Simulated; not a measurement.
# How long does r²SCAN take for K2NdAgF6?

The system is a crystal of composition K2NdAgF6. A run at the r²SCAN level (10 atoms, 4×4×4 k mesh) finished in 13 s, on 8 threads of an Arm Neoverse N1. Every run below took under a minute.

Cell: 10 atoms, space group Fm-3m, edges of 6.657 Å, angles of 60°, 20.86 Å³ per atom. Single points with forces and stress, computed with an electronic-structure code. Settings: a 4×4×4 k mesh; spin-polarised. Each one ran with 8 threads of an Arm Neoverse N1.

| Method | Basis | Gap (eV) | Pressure (GPa) | Net moment (μB) | Wall time |
| --- | --- | --- | --- | --- | --- |
| PBE | PAW (JTH), 1500 eV | 0.99 | −0.3 | 3.00 | 28 s |
| PBEsol | PAW (another set), 1300 eV | 0.72 | −2.9 | 3.00 | 44 s |
| r²SCAN | PAW, 500 eV | 2.44 | −2.4 | 3.00 | 13 s |

No ratio to PBE is drawn for r²SCAN, since the runs differ in settings.

The r²SCAN run was launched with `dft run input.yaml --threads 8 --pin off --max-ram 65536MiB --backend cpu --events-out ev --progress --plain --runs-dir out`.

Times are wall-clock times, each measured once on a host that no other job shared. The program was a development build of December 2026, and later builds may differ in speed. With spin, its times can include a search for a lower state. Gaps are read on the k mesh, which can miss the band edges. Some runs may not have reached the lowest state. Results belong to these settings; their convergence is not shown here.
